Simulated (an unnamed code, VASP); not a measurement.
# What r²SCAN cost for Rb2CdI4

The system is a crystal of composition Rb2CdI4. A relaxation of cell and atoms at the r²SCAN+rVV10 level (7 atoms, 4×4×4 k mesh) took 1.8 min in the unnamed code, on 4 threads of an Arm Neoverse V1.

Starting cell: 7 atoms, space group I-42m, edges of 7.371 Å, angles of 109.2°, 109.2° and 110.1°, 44.04 Å³ per atom. Relaxation of cell and atoms, computed with the unnamed code. Settings: plane waves to 500 eV with PAW; a 4×4×4 k mesh; no spin polarisation. r²SCAN+rVV10 took 1.8 min on 4 threads of an Arm Neoverse V1. Result: relaxed volume 42.76 Å³/atom, gap 3.42 eV.

The cell is the same as at the start above. Single point with forces and stress, run with VASP 6.6.1. Settings: plane waves to 500 eV with PAW (Cd, I, Rb_sv); a 4×4×4 k mesh; no spin polarisation; PBEsol. Result: gap 2.94 eV, pressure 0.1 GPa, largest force 0.024 eV/Å.

The r²SCAN+rVV10 run was launched with `dft run input.yaml --threads 4 --pin off --max-ram 4608MiB --backend cpu --events-out ev --progress --plain --runs-dir out`.

Each time is the wall time of a single run on a host shared with other jobs, which makes it rough. The unnamed code was a development build of December 2026, and later builds may differ in speed. Gaps are read on the k mesh, which can miss the band edges. The results hold for the settings shown, and need not be converged.
